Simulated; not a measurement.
Timings for C2H6AlNO3: HF and r²SCAN

C2H6AlNO3 (SMILES [NH+]#C[CH2][Al-]([OH])([OH])[OH]) has 13 atoms, and is taken here as neutral and with spin multiplicity 1. A run at the r²SCAN-D4/def2-SVP level (132 basis functions) needed 2.4 s, on 2 threads of an Arm Neoverse V2. Every run below took under ten seconds.

Neighbour distances include: Al–O 1.67 Å, Al–C 2.34 Å, C–N 1.19 Å, C–C 1.32 Å. Single points, computed with an electronic-structure code. Each run used 2 threads of an Arm Neoverse V2.

Method     Basis                     Energy (hartree)  HOMO–LUMO gap (eV)  Wall time  Notes
r²SCAN-D4  def2-SVP (132 functions)  −602.22841        4.92                2.4 s      no search from other starts
HF         STO-3G (45 functions)     −592.51104        –                   0.22 s

No cost ratio is given, since the runs differ in settings.

The r²SCAN-D4/def2-SVP run was launched with:
    dft run input.yaml --threads 2 --pin off --max-ram 6090MiB --events-out events.jsonl --progress --plain --runs-dir runs

Times are wall-clock times, each measured once on a host shared with other jobs, which makes it rough. The times of the program are those of a development build of December 2026. Unless noted, its times include a search for a lower state from other starts. Results belong to these settings; their convergence is not shown here.
